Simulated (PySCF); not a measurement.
# How long does B3LYP take for C2H14N2OSi3?

C2H14N2OSi3 (SMILES CCN[SiH2][SiH](N)O[SiH3]) has 22 atoms, and is taken here as neutral and with spin multiplicity 1. A run at the B3LYP/def2-SVP level (194 basis functions) needed 45 s in PySCF, on 1 thread of an Intel Xeon at 2.5 GHz. Every run below took under five minutes.

Neighbour distances include: Si–Si 2.28 Å, Si–O 1.61 to 1.63 Å, Si–N 1.72 to 1.73 Å, C–N 1.44 Å. NMR calculation, run with PySCF 2.14.0 (with in-house routines). Settings: 6-31G* (152 functions); density fitting. ωB97X-D took 91 s on 1 thread of an Intel Xeon at 2.5 GHz. Result: mean C shielding 165.3 ppm, mean H shielding 29.64 ppm, HOMO–LUMO gap 9.83 eV.

The geometry is the same as above. Single point, computed with PySCF 2.14.0 (with in-house routines). Settings: def2-SVP (194 functions); density fitting. B3LYP took 45 s on 1 thread of an Intel Xeon at 2.5 GHz. Result: energy −1137.53169 hartree, HOMO–LUMO gap 5.88 eV, dipole 2.26 D.

Each time is the wall time of a single run on a shared host, where other jobs can slow it. The results hold for the settings shown, and need not be converged.
